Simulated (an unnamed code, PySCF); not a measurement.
The cost of calculations on C4H6O

C4H6O (SMILES O=C1CCC1) has 11 atoms, and is taken here as neutral and with spin multiplicity 1. A run at the CCSD(T)/def2-SVP level (100 basis functions) needed 63 s in the unnamed code, on 1 thread of an Arm Neoverse V1. Every run below took under five minutes.

Neighbour distances: C–O 1.19 Å, C–C 1.53 to 1.55 Å, C–H 1.09 Å. Single points, computed with the unnamed code. Settings: def2-SVP (100 functions). Hardware for each run: 1 thread of an Arm Neoverse V1.

Method   Energy (hartree)  Correlation energy (hartree)  HOMO–LUMO gap (eV)  Wall time  Notes
BLYP     −230.95873        –                             3.90                10 s
PBE      −230.77195        –                             3.88                10 s
r²SCAN   −230.92077        –                             4.44                19 s
HF       −229.62393        –                             14.56               7.5 s
BHLYP    −230.91769        –                             9.29                15 s
PBE0     −230.79372        –                             6.56                12 s
ωB97M-V  −230.95550        –                             11.18               95 s
B2PLYP   −230.81082        –                             –                   17 s       5 frozen orbitals
MP2      −230.34429        −0.72036                      –                   8.1 s      5 frozen orbitals
RPA@PBE  −230.73217        −1.14683                      –                   20 s       5 frozen orbitals
CCSD(T)  −230.41233        −0.78839                      –                   63 s       5 frozen orbitals

With matching settings and hardware, B2PLYP took about 1.7 times as long as PBE, MP2 about 0.79 times and RPA@PBE about 2.0 times. A ratio under one can come from fewer iterations or a quieter host. No ratio to PBE is drawn for CCSD(T), since the runs differ in settings. MP2 gives 91 % of the correlation energy of CCSD(T).

Another geometry was used too. Neighbour distances: C–O 1.20 Å, C–C 1.51 to 1.54 Å, C–H 1.09 Å. Single points, computed with PySCF 2.14.0. Settings: def2-SVP (100 functions).

Method   Energy (hartree)  Correlation energy (hartree)  HOMO–LUMO gap (eV)  Dipole (D)  Notes
PBE      −230.77080        –                             3.85                2.57
r²SCAN   −230.91991        –                             4.41                2.75
HF       −229.62341        –                             14.58               3.27        also forces
PBE0     −230.79309        –                             6.55                2.78
B2PLYP   −230.80999        –                             –                   –           5 frozen orbitals
CCSD(T)  −230.41127        −0.78786                      –                   –           5 frozen orbitals

Neighbour distances at the start: C–O 1.21 Å, C–C 1.54 to 1.56 Å, C–H 1.11 Å. Geometry optimisations, computed with the unnamed code. Hardware for each run: 4 threads of an Intel Xeon at 2.5 GHz (Skylake/Cascade Lake).

Method     Basis                       Energy (hartree)  Dipole (D)  Wall time
PBE-D4     def2-SVP (100 functions)    −230.78106        2.56        7.0 s
r²SCAN-D4  def2-TZVPP (239 functions)  −231.18758        2.94        49 s
B3LYP-D4   def2-TZVPP (239 functions)  −231.33580        2.98        50 s

No ratio to PBE-D4/def2-SVP is drawn for r²SCAN-D4/def2-TZVPP or B3LYP-D4/def2-TZVPP, since the runs differ in settings.

The CCSD(T)/def2-SVP (unnamed code) run was launched with:
    dft run run.yaml --threads 1 --pin off --max-ram 3480MiB --events-out events.jsonl --progress --plain --runs-dir runs

Each time is the wall time of a single run on a shared host, where other jobs can slow it. The unnamed code was a development build of December 2026, and later builds may differ in speed. Unless noted, its times include a search for a lower state from other starts. Results belong to these settings; their convergence is not shown here.
